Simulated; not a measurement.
# Timings for InSiH3OF2: HF and r²SCAN

InSiH3OF2 (SMILES [OH][InH][SiH](F)F) has 8 atoms, and is taken here as neutral and with spin multiplicity 1. A run at the r²SCAN-D4/def2-SVP level (101 basis functions) finished in 2.1 s, on 2 threads of an Arm Neoverse V2. Every run below took under ten seconds.

Neighbour distances include: In–Si 2.58 Å, In–O 1.94 Å, Si–F 1.60 Å, In–H 1.73 Å. Single points, computed with an electronic-structure code. Hardware for each run: 2 threads of an Arm Neoverse V2.

| Method | Basis | Energy (hartree) | HOMO–LUMO gap (eV) | Wall time | Notes |
| --- | --- | --- | --- | --- | --- |
| r²SCAN-D4 | def2-SVP (101 functions) | −756.06159 | 4.14 | 2.1 s | no search from other starts; core potential |
| HF | STO-3G (54 functions) | −6240.19096 | – | 0.47 s |  |

No ratio is drawn from the two times, since the runs differ in settings.

The r²SCAN-D4/def2-SVP run was launched with `dft run input.yaml --threads 2 --pin off --max-ram 5220MiB --events-out events.jsonl --progress --plain --runs-dir runs`.

Times are wall-clock times, each measured once on a host shared with other jobs, which makes it rough. The program was a development build of December 2026, and later builds may differ in speed. Unless noted, its times include a search for a lower state from other starts. Results belong to these settings; their convergence is not shown here.
